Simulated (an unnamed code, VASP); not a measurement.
# W2SeS3: results and run times by method

The system is a crystal of composition W2SeS3. A relaxation of cell and atoms at the r²SCAN+rVV10 level (6 atoms, 10×10×10 k mesh) needed 6.1 min in the unnamed code, on 2 threads of an Arm Neoverse V1.

Starting cell: 6 atoms, space group Immm, edges of 7.939 Å, angles of 159.3°, 147.8° and 38.6°, 15.70 Å³ per atom. Relaxation of cell and atoms, computed with the unnamed code. Further output: fields on a grid. Settings: plane waves to 500 eV with PAW; a 10×10×10 k mesh; no spin polarisation. r²SCAN+rVV10 took 6.1 min on 2 threads of an Arm Neoverse V1. Result: relaxed volume 16.18 Å³/atom, no gap.

The cell is the same as at the start above. Single point with forces and stress, run with VASP 6.6.1. Settings: plane waves to 500 eV with PAW (S, Se, W_sv); a 6×6×6 k mesh; no spin polarisation; PBEsol. Result: no gap, pressure 0.4 GPa, largest force 0.006 eV/Å.

The r²SCAN+rVV10 run was launched with `dft run input.yaml --threads 2 --pin off --max-ram 2211MiB --backend cpu --events-out ev --progress --plain --runs-dir out`.

Each time is the wall time of a single run on a host shared with other jobs, which makes it rough. The unnamed code was a development build of December 2026, and later builds may differ in speed. Results belong to these settings; their convergence is not shown here.
